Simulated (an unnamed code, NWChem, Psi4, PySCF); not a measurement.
Timings for SbH2Cl: PBE, B2PLYP and more

SbH2Cl (SMILES [Cl][SbH2]) has 4 atoms, and is taken here as neutral and with spin multiplicity 1.

Neighbour distances: Sb–Cl 2.34 Å, Sb–H 1.70 Å. Single points, run with the unnamed code. Settings: STO-3G (38 functions). Hardware for each run: 1 thread of an Arm Neoverse V1.

Method    Energy (hartree)  Correlation energy (hartree)  Wall time  Notes
BLYP      −6709.64787       –                             1.9 s
PBE       −6709.01918       –                             1.9 s
r²SCAN    −6710.02813       –                             5.1 s
HF        −6707.13959       –                             0.40 s
HSE06     −6709.44987       –                             2.2 s
PBE0      −6709.43481       –                             1.9 s
ωB97M-V   −6710.00503       –                             25 s
B2PLYP    −6709.19535       –                             2.9 s      23 frozen orbitals
MP2       −6707.17619       −0.03660                      0.44 s     23 frozen orbitals
RPA@PBE   −6707.22759       −0.09890                      2.7 s      23 frozen orbitals
CCSD(T)   −6707.19451       −0.05491                      0.52 s     23 frozen orbitals
CCSDT     −6707.19462       −0.05502                      0.66 s     23 frozen orbitals
CCSDT(Q)  −6707.19463       −0.05504                      0.75 s     23 frozen orbitals
CCSDTQ    −6707.19463       −0.05504                      14 s       23 frozen orbitals
full CI   −6707.19463       –                             0.95 s     23 frozen orbitals

With matching settings and hardware, ωB97M-V took about 13 times as long as PBE, B2PLYP about 1.5 times and RPA@PBE about 1.4 times. No ratio to PBE is drawn for some of the others, because of different settings or a very short run. CCSDTQ lies 0.12 millihartree below CCSD(T).

The geometry is the same as above. Single points, run with PySCF 2.14.0. Settings: STO-3G (38 functions).

Method   Energy (hartree)  Correlation energy (hartree)  HOMO–LUMO gap (eV)  Dipole (D)  Notes
PBE      −6709.01918       –                             4.72                2.47
r²SCAN   −6710.02800       –                             5.24                2.55
PBE0     −6709.43481       –                             6.88                2.64
B2PLYP   −6709.19535       –                             –                   –           23 frozen orbitals
MP2      −6707.17619       −0.03660                      –                   –           23 frozen orbitals
CISD     −6707.19248       −0.05289                      –                   –           23 frozen orbitals
CCSD(T)  −6707.19451       −0.05491                      –                   –           23 frozen orbitals
CCSDTQ   −6707.19463       −0.05504                      –                   –           23 frozen orbitals

CCSDTQ lies 0.12 millihartree below CCSD(T).

Another geometry was used too. Neighbour distances: Sb–Cl 2.36 Å, Sb–H 1.71 Å. Single points, computed with Psi4 1.11.

Method  Basis                        Energy (hartree)  Correlation energy (hartree)  HOMO–LUMO gap (eV)  Dipole (D)  Notes
KT2     DZVP (58 functions)          −6796.77419       –                             3.87                2.31
HF      def2-SVP (54 functions)      −699.78551        –                             11.70               2.80        core potential
TPSS0   def2-TZVPPD (141 functions)  −701.62944        –                             5.02                2.35        density fitting; core potential; also forces
B2PLYP  def2-SVPD (75 functions)     −701.09961        –                             –                   –           9 frozen orbitals; core potential; density fitting for correlation
CCSD    def2-SVP (54 functions)      −700.07026        −0.28475                      –                   –           9 frozen orbitals; core potential

No ratio to KT2/DZVP is drawn for TPSS0/def2-TZVPPD, B2PLYP/def2-SVPD or CCSD/def2-SVP, since the runs differ in hardware or settings.

The geometry is the same as just above. Single points, run with NWChem 7.3.0.

Method    Basis                        Energy (hartree)  Correlation energy (hartree)  HOMO–LUMO gap (eV)  Dipole (D)  Notes
BP86      def2-SVP (54 functions)      −701.68741        –                             4.08                2.27        core potential; also forces
revM06-L  x2c-TZVPall (109 functions)  −7018.79757       –                             –                   2.36        ZORA
HF        def2-SVP (54 functions)      −699.78551        –                             11.70               2.80        core potential; also forces
ωB97X     def2-TZVP (99 functions)     −701.72915        –                             –                   2.56        core potential
B2PLYP    def2-SVPD (75 functions)     −701.09960        –                             –                   –           9 frozen orbitals; core potential
MP2       3-21G (48 functions)         −6744.22359       −0.09569                      –                   –           23 frozen orbitals
CCSD(T)   3-21G (48 functions)         −6744.24839       −0.12048                      –                   –           23 frozen orbitals

No ratio to BP86/def2-SVP is drawn for the higher levels, since the runs differ in hardware or settings. MP2/3-21G gives 79 % of the correlation energy of CCSD(T)/3-21G.

The B2PLYP/def2-SVPD (Psi4) run was launched with:
    python run.py

Times are wall-clock times, each measured once on a host shared with other jobs, which makes it rough. The unnamed code was a development build of December 2026, and later builds may differ in speed. Unless noted, its times include a search for a lower state from other starts. Results belong to these settings; their convergence is not shown here.
